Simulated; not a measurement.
# The cost of calculations on C4H8Si

C4H8Si has 13 atoms, and is taken here with a charge of +1 and with spin multiplicity 2. A run at the B97/pcseg-2 level (266 basis functions) finished in 18 s, on 4 threads of an Arm Neoverse V1.

Neighbour distances: Si–C 1.89 Å, C–C 1.20 to 1.45 Å, Si–H 1.48 to 1.49 Å, C–H 1.09 to 1.10 Å. Single points, run with an electronic-structure code. Settings: unrestricted. Hardware for each run: 4 threads of an Arm Neoverse V1.
- B97 (pcseg-2, 266 functions): 18 s; energy −446.32013 hartree
- BHLYP-D4 (6-31G, 65 functions): 1.2 s; energy −446.14299 hartree

No ratio is drawn from the two times, since the runs differ in settings.

The B97/pcseg-2 run was launched with `dft run in.yaml --threads 4 --pin off --events-out ev --progress --plain --max-ram 10444MiB`.

Times are wall-clock times, each measured once on a host shared with other jobs, which makes it rough. The program was a development build of December 2026, and later builds may differ in speed. Unless noted, its times include a search for a lower state from other starts. The results hold for the settings shown, and need not be converged.
